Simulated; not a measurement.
# Timings for NaZn16Ge15As32: r²SCAN and HSE06

The system is a supercell of composition NaZn16Ge15As32. A run at the HSE06 level (64 atoms, 1×1×1 shifted k mesh) needed 2.6 min, on one NVIDIA GB300 GPU and 8 threads of an Arm Neoverse V2. Every run below took under five minutes.

Cell: 64 atoms, edges of 11.309, 11.309 and 11.184 Å, angles of 90°, 22.35 Å³ per atom. Single points with forces, populations and analysis of states, computed with an electronic-structure code. Settings: a 1×1×1 shifted k mesh; spin-polarised; symmetry off. Hardware for each run: one NVIDIA GB300 GPU and 8 threads of an Arm Neoverse V2.
- r²SCAN (plane waves to 500 eV with PAW): 17 s; gap 0.09 eV, largest force 0.154 eV/Å, net moment 0.99 μB
- HSE06 (plane waves to 420 eV with PAW): 2.6 min; largest force 0.325 eV/Å

No cost ratio is given, since the runs differ in settings. At one k point in this cell, the results of HSE06 may be off.

The HSE06 run was launched with `dft run in.yaml --threads 8 --pin off --max-ram 118750MiB --runs-dir r --events-out ev --progress --plain --backend cuda --devices 0,`.

Times are wall-clock times, each measured once on a shared host, where other jobs can slow it. Other jobs may have used the GPU too. The program was a development build of December 2026, and later builds may differ in speed. With spin, its times can include a search for a lower state. Gaps lie between the cell's highest filled and lowest empty level on the k mesh. Results belong to these settings; their convergence is not shown here.
